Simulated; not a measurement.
# What HF and r²SCAN cost for NaSiHSO

NaSiHSO has 5 atoms, and is taken here as neutral and with spin multiplicity 1. A run at the r²SCAN-D4/def2-SVP level (70 basis functions) finished in 4.2 s, on 1 thread of an Intel Xeon at 2.5 GHz (Skylake/Cascade Lake). Every run below took under ten seconds.

Neighbour distances include: Si–S 2.36 Å, Na–S 2.65 Å, Na–Si 2.80 Å, Si–O 1.53 Å. Single points, computed with an electronic-structure code. Each one ran with 1 thread of an Intel Xeon at 2.5 GHz (Skylake/Cascade Lake).
- r²SCAN-D4 (def2-SVP, 70 functions; no search from other starts): 4.2 s; energy −925.43651 hartree
- HF (STO-3G, 33 functions): 0.59 s; energy −913.08365 hartree

No ratio is drawn from the two times, since the runs differ in settings.

The r²SCAN-D4/def2-SVP run was launched with `dft run input.yaml --threads 1 --pin off --max-ram 2610MiB --events-out events.jsonl --progress --plain --runs-dir runs`.

Each time is the wall time of a single run on a shared host, where other jobs can slow it. The program was a development build of December 2026, and later builds may differ in speed. Unless noted, its times include a search for a lower state from other starts. Results belong to these settings; their convergence is not shown here.
